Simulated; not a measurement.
# Timings for NbH2O2F3: RPBE and PBE0

NbH2O2F3 has 8 atoms, and is taken here with a charge of +1 and with spin multiplicity 2. A run at the PBE0/def2-TZVPD level (258 basis functions) needed 73 s, on 2 threads of an Arm Neoverse V1. Every run below took under five minutes.

Neighbour distances: Nb–F 1.85 to 1.89 Å, Nb–O 1.85 to 1.88 Å, O–H 0.96 to 0.97 Å. Single point, run with an electronic-structure code. Settings: def2-TZVPD (258 functions); unrestricted; core potential. PBE0 took 73 s on 2 threads of an Arm Neoverse V1. Result: energy −507.75137 hartree.

Another geometry was used too. Neighbour distances: Nb–F 1.86 to 1.87 Å, Nb–O 1.87 Å, O–H 0.95 to 0.96 Å. Single point, run with an electronic-structure code. Settings: def2-TZVP (207 functions); restricted open-shell; density fitting; core potential. RPBE-D4 took 24 s on 4 threads of an Intel Xeon 6975P-C (Granite Rapids). Result: energy −508.25853 hartree.

The PBE0/def2-TZVPD run was launched with `dft run input.yaml --threads 2 --pin off --max-ram 5220MiB --events-out events.jsonl --progress --plain --runs-dir runs`.

Each time is the wall time of a single run on a shared host, where other jobs can slow it. The program was a development build of December 2026, and later builds may differ in speed. Unless noted, its times include a search for a lower state from other starts. Results belong to these settings; their convergence is not shown here.
